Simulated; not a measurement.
# How long does r²SCAN take for CH2MgOSn?

CH2MgOSn has 6 atoms, and is taken here as neutral and with spin multiplicity 1. A run at the r²SCAN-D4/def2-SVP level (82 basis functions) took 1.4 s, on 2 threads of an Arm Neoverse V2. Every run below took under ten seconds.

Neighbour distances include: Mg–Sn 2.65 Å, Sn–O 2.51 Å, Sn–C 2.29 Å, Mg–O 2.15 Å. Single points, computed with an electronic-structure code. Hardware for each run: 2 threads of an Arm Neoverse V2.

| Method | Basis | Energy (hartree) | Wall time | Notes |
| --- | --- | --- | --- | --- |
| r²SCAN-D4 | def2-SVP (82 functions) | −528.65833 | 1.4 s | no search from other starts; core potential |
| HF | STO-3G (48 functions) | −6272.69094 | 0.32 s |  |

No cost ratio is given, since the runs differ in settings.

The r²SCAN-D4/def2-SVP run was launched with `dft run input.yaml --threads 2 --pin off --max-ram 4350MiB --events-out events.jsonl --progress --plain --runs-dir runs`.

Each time is the wall time of a single run on a host shared with other jobs, which makes it rough. The times of the program are those of a development build of December 2026. Unless noted, its times include a search for a lower state from other starts. Results belong to these settings; their convergence is not shown here.
